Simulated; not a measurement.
# RbW3O9: results and run times by method

The system is a crystal of composition RbW3O9. A relaxation of cell and atoms at the r²SCAN level (13 atoms, 6×6×8 k mesh) took 3.0 min, on 1 thread of an Arm Neoverse V2. Every run below took under five minutes.

Starting cell: 13 atoms, space group P6/mmm, edges of 7.460, 7.460 and 3.836 Å, angles of 90°, 90° and 120°, 14.22 Å³ per atom. Relaxations of cell and atoms, run with an electronic-structure code. Settings: a 6×6×8 k mesh; no spin polarisation.

| Method | Basis | Relaxed volume (Å³/atom) | Gap (eV) | Wall time | Hardware |
| --- | --- | --- | --- | --- | --- |
| PBE | PAW, 420 eV | 14.23 | none | 4.2 min | 1 thread, Intel Xeon at 2.5 GHz (Skylake/Cascade Lake) |
| r²SCAN | PAW, 500 eV | 13.87 | none | 3.0 min | 1 thread, Arm Neoverse V2 |

No ratio is drawn from the two times, since the runs differ in hardware and settings.

The r²SCAN run was launched with `dft run input.yaml --threads 1 --pin off --max-ram 2560MiB --backend cpu --events-out ev --progress --plain --runs-dir out`.

Times are wall-clock times, each measured once on a host shared with other jobs, which makes it rough. The program was a development build of December 2026, and later builds may differ in speed. The results hold for the settings shown, and need not be converged.
